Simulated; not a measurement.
Hf6WO16 at 3 levels of theory: results, times and hardware

The system is a supercell of composition Hf6WO16 with a charge of −2 per cell. A run at the HSE06 level (23 atoms, 1×1×1 shifted k mesh) took 36 s, on one NVIDIA H100 GPU and 2 threads of an AMD EPYC 7R13 (Zen 3), building on an earlier run. Every run below took under a minute.

Cell: 23 atoms, edges of 7.192, 7.352 and 7.330 Å, angles of 58.7°, 60.8° and 60.5°, 11.91 Å³ per atom. Single points with forces, run with an electronic-structure code. Settings: a 1×1×1 shifted k mesh; no spin polarisation. Each run used one NVIDIA H100 GPU and 2 threads of an AMD EPYC 7R13 (Zen 3).

Method  Basis                         Gap (eV)  Largest force (eV/Å)  Wall time  Notes
PBE     PAW (an earlier set), 550 eV  2.69      0.014                 7.3 s
r²SCAN  PAW (an earlier set), 500 eV  2.97      0.374                 10 s
HSE06   PAW (an earlier set), 420 eV  4.07      0.813                 36 s       started from an earlier run; also populations and analysis of states

No ratio to PBE is drawn for r²SCAN or HSE06, since the runs differ in settings.

Times are wall-clock times, each measured once on a host shared with other jobs, which makes it rough. Other jobs may have used the GPU too. The program was a development build of December 2026, and later builds may differ in speed. Gaps lie between the cell's highest filled and lowest empty level on the k mesh. The 1×1×1 mesh is coarse, and a denser one would cost more. The results hold for the settings shown, and need not be converged.
